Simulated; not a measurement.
# Sn21H32 at 3 levels of theory: results, times and hardware

Sn21H32 has 53 atoms, and is taken here with a charge of −1 and with spin multiplicity 2. A run at the PBE0-D4/def2-TZVP level (1242 basis functions) finished in 34 s, on one NVIDIA H100 GPU and 11 threads of an AMD EPYC 7R13 (Zen 3). Every run below took under a minute.

Neighbour distances: Sn–Sn 2.81 to 2.82 Å, Sn–H 1.73 to 1.75 Å. Single points, computed with an electronic-structure code. Settings: def2-TZVP (1242 functions); unrestricted; no search from other starts; density fitting; core potential. Each one ran with one NVIDIA H100 GPU and 11 threads of an AMD EPYC 7R13 (Zen 3).
- PBE-D4 (started from an earlier run): 14 s; energy −4520.03648 hartree
- BHLYP-D4 (started from an earlier run): 37 s; energy −4518.69200 hartree
- PBE0-D4: 34 s; energy −4520.26483 hartree

No ratio to PBE-D4 is drawn for BHLYP-D4 or PBE0-D4, because of different settings or a start from an earlier run.

The PBE0-D4 run was launched with `dft run in.yaml --threads 11 --pin off --events-out ev --progress --plain --max-ram 174080MiB --backend cuda --devices 0, --max-vram 75GiB`.

Each time is the wall time of a single run on a host shared with other jobs, which makes it rough. The times of the program are those of a development build of December 2026. The results hold for the settings shown, and need not be converged.
